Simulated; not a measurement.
# How long does CCSD(T) take for C6H8N2?

C6H8N2 (SMILES Cc1ncccc1N) has 16 atoms, and is taken here as neutral and with spin multiplicity 1. A run at the CCSD(T)/def2-SVP level (152 basis functions) took 2.1 min, on 2 threads of an Intel Xeon at 2.5 GHz (Skylake/Cascade Lake).

Neighbour distances: C–N 1.33 to 1.38 Å, C–C 1.39 to 1.50 Å, N–H 1.01 Å, C–H 1.09 to 1.11 Å. Single points, run with an electronic-structure code. Each one ran with 2 threads of an Intel Xeon at 2.5 GHz (Skylake/Cascade Lake).

| Method | Basis | Energy (hartree) | Correlation energy (hartree) | Wall time | Notes |
| --- | --- | --- | --- | --- | --- |
| MP2 | def2-TZVPP (360 functions) | −342.26265 | −1.37450 | 44 s | 8 frozen orbitals |
| CCSD(T) | def2-SVP (152 functions) | −341.73297 | −1.22238 | 2.1 min | 8 frozen orbitals |

No ratio is drawn from the two times, since the runs differ in settings.

Another geometry was used too. Neighbour distances: C–N 1.32 to 1.38 Å, C–C 1.38 to 1.50 Å, N–H 1.01 Å, C–H 1.08 to 1.09 Å. Single point, computed with an electronic-structure code. Settings: def2-SVP (152 functions); no search from other starts. r²SCAN-D4 took 6.9 s on 2 threads of an Intel Xeon at 2.5 GHz (Skylake/Cascade Lake). Result: energy −342.51520 hartree, HOMO–LUMO gap 4.18 eV.

The CCSD(T)/def2-SVP run was launched with `dft run input.yaml --threads 2 --pin off --max-ram 5220MiB --events-out events.jsonl --progress --plain --runs-dir runs`.

Times are wall-clock times, each measured once on a shared host, where other jobs can slow it. The times of the program are those of a development build of December 2026. Unless noted, its times include a search for a lower state from other starts. The results hold for the settings shown, and need not be converged.
